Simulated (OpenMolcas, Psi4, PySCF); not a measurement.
# The cost of calculations on C2H3O2

C2H3O2 (SMILES COC#[O+]) has 7 atoms, and is taken here with a charge of +1 and with spin multiplicity 1.

Neighbour distances: C–O 1.12 to 1.45 Å, C–H 1.09 Å. The geometry need not be a minimum. Single points, computed with PySCF 2.14.0.

| Method | Basis | Energy (hartree) | Correlation energy (hartree) | HOMO–LUMO gap (eV) | Hardware | Notes |
| --- | --- | --- | --- | --- | --- | --- |
| ωB97X-D3(BJ) | pc-1 (71 functions) | −228.13025 | – | 14.96 | 1 thread, Arm Neoverse V2 |  |
| MP2 | def2-TZVPD (181 functions) | −227.74474 | −0.75004 | – | 1 thread, Arm Neoverse V1 | 4 frozen orbitals |
| CCSD(T) | cc-pV(D+d)Z (71 functions) | −227.57460 | −0.65859 | – | 1 thread, Arm Neoverse V2 |  |

No ratio to ωB97X-D3(BJ)/pc-1 is drawn for MP2/def2-TZVPD or CCSD(T)/cc-pV(D+d)Z, since the runs differ in hardware or settings.

The geometry is the same as above. Single points, run with OpenMolcas 26.06. Each run used 1 thread of an Arm Neoverse V1.

| Method | Basis | Energy (hartree) | HOMO–LUMO gap (eV) | Wall time | Notes |
| --- | --- | --- | --- | --- | --- |
| BP86 | 3-21G (42 functions) | −226.85967 | 7.22 | 16 s | also forces |
| TM | 6-311++G** (109 functions) | −228.09823 | 7.51 | 20 s | Cholesky decomposition |
| HF | def2-SVP (71 functions) | −226.72183 | 18.47 | 5.1 s | also forces |
| PBE0 | def2-SVP (71 functions) | −227.70100 | 9.97 | 26 s | also forces |

On like hardware and at like settings, PBE0/def2-SVP took about 5.1 times as long as HF/def2-SVP.

The geometry is the same as above. Single points, run with Psi4 1.11. Settings: def2-SVPD (110 functions). Each one ran with 1 thread of an Intel Xeon Platinum 8259CL (Cascade Lake).

| Method | Energy (hartree) | HOMO–LUMO gap (eV) | Notes |
| --- | --- | --- | --- |
| ωB97M-V | −227.88419 | 14.53 |  |
| B2PLYP | −227.76292 | – | 4 frozen orbitals; density fitting for correlation |

The MP2/def2-TZVPD run was launched with `OMP_NUM_THREADS=1 python calc.py`.

Each time is the wall time of a single run on a shared host, where other jobs can slow it. The results hold for the settings shown, and need not be converged.
